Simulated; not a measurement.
# How long does r²SCAN take for RuNi2?

The system is a crystal of composition RuNi2. A relaxation of cell and atoms at the r²SCAN level (6 atoms, 12×12×8 k mesh) took 15 min, on 2 threads of an Arm Neoverse V1.

Starting cell: 6 atoms, space group P6_3/mmc, edges of 4.117, 4.117 and 5.242 Å, angles of 90°, 90° and 120°, 12.83 Å³ per atom. Relaxation of cell and atoms, run with an electronic-structure code. Further output: populations. Settings: plane waves to 500 eV with PAW; a 12×12×8 k mesh; spin-polarised. r²SCAN took 15 min on 2 threads of an Arm Neoverse V1. Result: relaxed volume 12.16 Å³/atom, no gap, net moment 6.96 μB.

Starting cell: 6 atoms, space group P6_3/mmc, edges of 4.116, 4.116 and 5.232 Å, angles of 90°, 90° and 120°, 12.79 Å³ per atom. Relaxation of cell and atoms, run with an electronic-structure code. Further output: populations. Settings: plane waves to 420 eV with PAW; a 6×6×4 k mesh; spin-polarised. PBEsol took 65 s on 2 threads of an Arm Neoverse V2. Result: relaxed volume 11.71 Å³/atom, no gap, net moment 2.08 μB.

The r²SCAN run was launched with `dft run input.yaml --threads 2 --pin off --max-ram 5120MiB --backend cpu --events-out ev --progress --plain --runs-dir out`.

Times are wall-clock times, each measured once on a shared host, where other jobs can slow it. The times of the program are those of a development build of December 2026. With spin, its times can include a search for a lower state. Some runs may not have reached the lowest state. The results hold for the settings shown, and need not be converged.
